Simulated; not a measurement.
# How long does r²SCAN take for C2H3GeNa?

C2H3GeNa (SMILES C#[C][GeH2][Na]) has 7 atoms, and is taken here as neutral and with spin multiplicity 1. A run at the r²SCAN-D4/def2-SVP level (90 basis functions) finished in 2.1 s, on 2 threads of an Arm Neoverse V1. Every run below took under ten seconds.

Neighbour distances include: Na–Ge 2.64 Å, Ge–C 1.93 Å, C–C 1.20 Å, Ge–H 1.54 to 1.55 Å. Single points, computed with an electronic-structure code. Each run used 2 threads of an Arm Neoverse V1.
- r²SCAN-D4 (def2-SVP, 90 functions; no search from other starts): 2.1 s; energy −2316.77378 hartree
- HF (STO-3G, 40 functions): 0.18 s; energy −2288.09335 hartree

No cost ratio is given, since the runs differ in settings.

The r²SCAN-D4/def2-SVP run was launched with `dft run input.yaml --threads 2 --pin off --max-ram 4350MiB --events-out events.jsonl --progress --plain --runs-dir runs`.

Each time is the wall time of a single run on a host shared with other jobs, which makes it rough. The program was a development build of December 2026, and later builds may differ in speed. Unless noted, its times include a search for a lower state from other starts. Results belong to these settings; their convergence is not shown here.
